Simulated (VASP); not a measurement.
# MoNi2N2H4 at 2 levels of theory: results, times and hardware

The system is a crystal of composition MoNi2N2H4. A run at the HSE06 level (9 atoms, 4×4×2 k mesh) took 36 min in VASP, on one NVIDIA H100 GPU and 1 MPI rank on an AMD EPYC 7R13 (Zen 3).

Cell: 9 atoms, space group C2/m, edges of 3.119, 5.364 and 4.839 Å, angles of 75°, 90° and 106.9°, 8.28 Å³ per atom. Single points with forces and stress, computed with VASP 6.6.1. Settings: no spin polarisation.

| Method | Basis | k mesh | Gap (eV) | Pressure (GPa) | Largest force (eV/Å) | Wall time | Hardware | Notes |
| --- | --- | --- | --- | --- | --- | --- | --- | --- |
| PBE | PAW (H, Mo_sv, N, Ni), 600 eV | 6×6×4 | none | 44.8 | 6.762 | 2.3 min | 1 MPI rank, Intel Xeon |  |
| HSE06 | PAW (H, Mo_sv, N, Ni), 520 eV | 4×4×2 | none | 40.0 | 6.022 | 36 min | 1 × NVIDIA H100 + 1 MPI rank, AMD EPYC 7R13 (Zen 3) | PRECFOCK = Fast |

No cost ratio is given, since the runs differ in hardware and settings. The forces show that the atoms are well away from equilibrium. The time of HSE06 includes a first step with PBE, which took 46 s.

Each step of the HSE06 run was launched with `mpirun -np 1 vasp_std > vasp.out`.

Times are wall-clock times, each measured once on a host shared with other jobs, which makes it rough. Other jobs may have used the GPU too. The 4×4×2 mesh is coarse, and a denser one would cost more. The results hold for the settings shown, and need not be converged.
